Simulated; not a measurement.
# AlSi2H3F2 at 2 levels of theory: results, times and hardware

AlSi2H3F2 (SMILES [F][AlH][Si][SiH2]F) has 8 atoms, and is taken here as neutral and with spin multiplicity 1. A run at the r²SCAN-D4/def2-SVP level (97 basis functions) took 1.7 s, on 1 thread of an Intel Xeon 6975P-C (Granite Rapids). Every run below took under ten seconds.

Neighbour distances include: Si–Si 2.34 Å, Al–Si 2.41 Å, Si–F 1.63 Å, Al–F 1.66 Å. Single points, run with an electronic-structure code. Hardware for each run: 1 thread of an Intel Xeon 6975P-C (Granite Rapids).

| Method | Basis | Energy (hartree) | HOMO–LUMO gap (eV) | Wall time | Notes |
| --- | --- | --- | --- | --- | --- |
| r²SCAN-D4 | def2-SVP (97 functions) | −1022.35802 | 1.15 | 1.7 s | no search from other starts |
| HF | STO-3G (40 functions) | −1008.00232 | – | 0.20 s |  |

No ratio is drawn from the two times, since the runs differ in settings.

The r²SCAN-D4/def2-SVP run was launched with `dft run input.yaml --threads 1 --pin off --max-ram 2610MiB --events-out events.jsonl --progress --plain --runs-dir runs`.

Times are wall-clock times, each measured once on a shared host, where other jobs can slow it. The program was a development build of December 2026, and later builds may differ in speed. Unless noted, its times include a search for a lower state from other starts. Results belong to these settings; their convergence is not shown here.
